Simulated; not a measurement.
The cost of calculations on CH8GeOSi

CH8GeOSi (SMILES [OH][GeH2][CH2][SiH3]) has 12 atoms, and is taken here as neutral and with spin multiplicity 1. A run at the CCSD(T)/def2-TZVPP level (264 basis functions) needed 63 s, on 4 threads of an AMD EPYC 9R45 (Zen 5). Every run below took under five minutes.

Neighbour distances include: Ge–O 1.78 Å, Ge–C 1.95 Å, Si–C 1.87 Å, Ge–H 1.53 to 1.54 Å. Single points, run with an electronic-structure code. Each one ran with 4 threads of an AMD EPYC 9R45 (Zen 5).

Method     Basis                       Energy (hartree)  Correlation energy (hartree)  HOMO–LUMO gap (eV)  Dipole (D)  Wall time  Notes
PBE-D4     def2-TZVPP (264 functions)  −2484.11069       –                             6.03                1.39        1.1 s      also forces
r²SCAN-D4  def2-TZVPP (264 functions)  −2484.62174       –                             6.77                1.45        1.8 s      also forces
PBE0-D4    def2-TZVPP (264 functions)  −2484.20715       –                             8.39                –           1.4 s
ωB97M-V    def2-TZVPP (264 functions)  −2484.51963       –                             12.33               1.52        4.4 s      also forces
ωB97X-V    def2-TZVPP (264 functions)  −2484.44951       –                             12.76               –           3.2 s
B2PLYP     def2-TZVPP (264 functions)  −2484.13828       –                             –                   –           2.1 s      16 frozen orbitals
MP2        def2-QZVPP (513 functions)  −2482.94935       −1.11682                      –                   –           9.0 s      16 frozen orbitals
CCSD(T)    def2-TZVPP (264 functions)  −2482.66085       −0.88530                      –                   –           63 s       16 frozen orbitals

With matching settings and hardware, r²SCAN-D4/def2-TZVPP took about 1.7 times as long as PBE-D4/def2-TZVPP, and ωB97M-V/def2-TZVPP about 4.2 times. No ratio to PBE-D4/def2-TZVPP is drawn for the other higher levels, since the runs differ in settings.

The CCSD(T)/def2-TZVPP run was launched with:
    dft run in.yaml --threads 4 --pin off --events-out ev --progress --plain --max-ram 10444MiB

Times are wall-clock times, each measured once on a shared host, where other jobs can slow it. The times of the program are those of a development build of December 2026. Unless noted, its times include a search for a lower state from other starts. Results belong to these settings; their convergence is not shown here.
